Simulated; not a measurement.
# What HF and r²SCAN cost for MgB3H3O

MgB3H3O (SMILES BO[B]1[BH][Mg]1) has 8 atoms, and is taken here as neutral and with spin multiplicity 1. A run at the r²SCAN-D4/def2-SVP level (89 basis functions) finished in 3.0 s, on 1 thread of an Arm Neoverse V1.

Neighbour distances: Mg–B 2.07 to 2.44 Å, B–O 1.30 Å, B–B 1.48 Å, B–H 1.18 to 1.19 Å. Single points, run with an electronic-structure code. Hardware for each run: 1 thread of an Arm Neoverse V1.
- r²SCAN-D4 (def2-SVP, 89 functions; no search from other starts): 3.0 s; energy −351.30455 hartree
- HF (STO-3G, 32 functions): 0.18 s; energy −345.72619 hartree

No cost ratio is given, since the runs differ in settings.

The r²SCAN-D4/def2-SVP run was launched with `dft run input.yaml --threads 1 --pin off --max-ram 2610MiB --events-out events.jsonl --progress --plain --runs-dir runs`.

Times are wall-clock times, each measured once on a shared host, where other jobs can slow it. The program was a development build of December 2026, and later builds may differ in speed. Unless noted, its times include a search for a lower state from other starts. Results belong to these settings; their convergence is not shown here.
